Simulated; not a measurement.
The cost of calculations on Ru2Rh

The system is a crystal of composition Ru2Rh. A run at the r²SCAN level (6 atoms, 18×18×4 k mesh) took 18 s, on 4 threads of an AMD EPYC 9R45 (Zen 5).

Cell: 6 atoms, space group P6_3/mmc, edges of 2.724, 2.724 and 12.944 Å, angles of 90°, 90° and 120°, 13.86 Å³ per atom. Single points with forces and stress, run with an electronic-structure code. Settings: no spin polarisation. Hardware for each run: 4 threads of an AMD EPYC 9R45 (Zen 5).

Method  Basis        k mesh   Gap (eV)  Pressure (GPa)  Largest force (eV/Å)  Wall time  Notes
LDA     PAW, 420 eV  18×18×4  none      −16.4           0.075                 12 s       also bands on a path, DOS, Bader charges, populations and fields on a grid
PBE     PAW, 420 eV  6×6×2    none      0.9             0.038                 0.52 s
r²SCAN  PAW, 500 eV  18×18×4  none      −6.5            0.072                 18 s       also bands on a path, DOS, Bader charges, populations and fields on a grid

No ratio to PBE is drawn for r²SCAN, since the runs differ in settings.

The r²SCAN run was launched with:
    dft run input.yaml --threads 4 --pin off --max-ram 8192MiB --backend cpu --events-out ev --progress --plain --runs-dir out

Times are wall-clock times, each measured once on a host shared with other jobs, which makes it rough. The times of the program are those of a development build of December 2026. The results hold for the settings shown, and need not be converged.
